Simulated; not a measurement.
AlB2SiH5O at 2 levels of theory: results, times and hardware

AlB2SiH5O has 10 atoms, and is taken here with a charge of +1 and with spin multiplicity 2. A run at the B3LYP/6-31G* level (93 basis functions) took 20 s, on 1 thread of an Arm Neoverse V2.

Neighbour distances include: Al–Si 2.45 Å, Al–O 1.69 Å, B–Si 1.86 Å, Al–B 1.99 Å. Single points, run with an electronic-structure code. Settings: unrestricted. Hardware for each run: 1 thread of an Arm Neoverse V2.

Method  Basis                  Energy (hartree)  Wall time
HF      3-21G (63 functions)   −654.16767        1.5 s
B3LYP   6-31G* (93 functions)  −659.57224        20 s

No cost ratio is given, since the runs differ in settings.

The B3LYP/6-31G* run was launched with:
    dft run input.yaml --threads 1 --pin off --max-ram 2610MiB --events-out events.jsonl --progress --plain --runs-dir runs

Times are wall-clock times, each measured once on a shared host, where other jobs can slow it. The times of the program are those of a development build of December 2026. Unless noted, its times include a search for a lower state from other starts. The results hold for the settings shown, and need not be converged.
